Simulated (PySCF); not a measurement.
# ErB2H8: results and run times by method

ErB2H8 has 11 atoms, and is taken here with a charge of +1 and with spin multiplicity 1. A run at the M06-L level (101 basis functions) finished in 9.4 s in PySCF, on 2 threads of an Arm Neoverse V2, building on an earlier run. Every run below took under ten seconds.

Neighbour distances: Er–B 2.34 Å, Er–H 2.12 to 2.20 Å, B–H 1.20 to 1.27 Å. Single points with forces, run with PySCF 2.14.0. Settings: Er lcecp-1-SVP with ECP57, B def2-SVP, H def2-SVP (101 functions); density fitting; 11 f electrons in the core, outside the multiplicity; started from an earlier run. Hardware for each run: 2 threads of an Arm Neoverse V2.

| Method | Energy (hartree) | HOMO–LUMO gap (eV) | Wall time |
| --- | --- | --- | --- |
| BLYP | −92.37591 | 3.95 | 5.3 s |
| M06-L | −92.50253 | 5.01 | 9.4 s |

No cost ratio is given, because of a start from an earlier run.

The M06-L run was launched with `OMP_NUM_THREADS=2 python run.py`.

Times are wall-clock times, each measured once on a shared host, where other jobs can slow it. Results belong to these settings; their convergence is not shown here.
